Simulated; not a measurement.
# What PBE and CCSDT(Q) cost for SiH2Cl

SiH2Cl has 4 atoms, and is taken here as neutral and with spin multiplicity 2. A run at the CCSDT(Q)/cc-pVDZ level (46 basis functions) took 37 s, on 1 thread of an Intel Xeon Platinum 8375C (Ice Lake). Every run below took under a minute.

Neighbour distances: Cl–H 1.28 Å, Si–H 1.53 Å. No bond of normal length joins HCl and SiH, which come within 2.19 Å. The geometry need not be a minimum. Single points, computed with an electronic-structure code.

| Method | Basis | Energy (hartree) | Correlation energy (hartree) | Wall time | Hardware | Notes |
| --- | --- | --- | --- | --- | --- | --- |
| PBE | cc-pVDZ (46 functions) | −750.44676 | – | 2.6 s | 1 thread, Intel Xeon Platinum 8375C (Ice Lake) | unrestricted |
| B97M-V | cc-pVDZ (46 functions) | −750.59756 | – | 8.0 s | 1 thread, Intel Xeon Platinum 8375C (Ice Lake) | unrestricted |
| r²SCAN | cc-pVDZ (46 functions) | −750.72642 | – | 6.0 s | 1 thread, Intel Xeon Platinum 8375C (Ice Lake) | unrestricted |
| HF | cc-pVDZ (46 functions) | −749.50998 | – | 1.6 s | 1 thread, Intel Xeon Platinum 8375C (Ice Lake) | unrestricted |
| B3LYP | cc-pVDZ (46 functions) | −750.82873 | – | 3.5 s | 1 thread, Intel Xeon Platinum 8375C (Ice Lake) | unrestricted |
| PBE0 | cc-pVDZ (46 functions) | −750.51437 | – | 2.2 s | 1 thread, Intel Xeon Platinum 8375C (Ice Lake) | unrestricted |
| ωB97M-V | cc-pVDZ (46 functions) | −750.73688 | – | 8.0 s | 1 thread, Intel Xeon Platinum 8375C (Ice Lake) | unrestricted |
| B2PLYP | cc-pVDZ (46 functions) | −750.51403 | – | 2.4 s | 1 thread, Intel Xeon Platinum 8375C (Ice Lake) | 10 frozen orbitals; unrestricted |
| MP2 | cc-pVDZ (46 functions) | −749.73956 | −0.23418 | 2.4 s | 1 thread, Intel Xeon Platinum 8375C (Ice Lake) | no frozen orbitals; restricted open-shell |
| RPA@PBE | cc-pVDZ (46 functions) | −749.89579 | −0.40187 | 4.5 s | 1 thread, Intel Xeon Platinum 8375C (Ice Lake) | 10 frozen orbitals; unrestricted |
| SC-NEVPT2(3,3) | cc-pVDZ (46 functions) | −749.73129 | – | 4.7 s | 1 thread, Intel Xeon Platinum 8375C (Ice Lake) | frozen core; restricted open-shell |
| CCSD(T) | cc-pVDZ (46 functions) | −749.77046 | −0.26048 | 7.5 s | 1 thread, Intel Xeon Platinum 8375C (Ice Lake) | 10 frozen orbitals; unrestricted |
| CCSD(T) | cc-pVTZ (96 functions) | −749.88221 | −0.34499 | 58 s | 1 × NVIDIA H100 + 2 threads, AMD EPYC 7R13 (Zen 3) | 10 frozen orbitals; unrestricted; also forces |
| BCCD(T) | cc-pVDZ (46 functions) | −749.77045 | −0.26047 | 8.5 s | 1 thread, Intel Xeon Platinum 8375C (Ice Lake) | 10 frozen orbitals; unrestricted |
| CCSDT(Q) | cc-pVDZ (46 functions) | −749.77164 | −0.26165 | 37 s | 1 thread, Intel Xeon Platinum 8375C (Ice Lake) | 10 frozen orbitals; unrestricted |

No ratio to PBE/cc-pVDZ is drawn for the higher levels, because of different hardware or settings or searches for a lower state. CCSDT(Q)/cc-pVDZ lies 1.18 millihartree below CCSD(T)/cc-pVDZ.

The CCSDT(Q)/cc-pVDZ run was launched with `dft run in.yaml --threads 1 --pin off --events-out ev --progress --plain --max-ram 2393MiB`.

Each time is the wall time of a single run on a host shared with other jobs, which makes it rough. Other jobs may have used the GPU too. The times of the program are those of a development build of December 2026. Unless noted, its times include a search for a lower state from other starts. The results hold for the settings shown, and need not be converged.
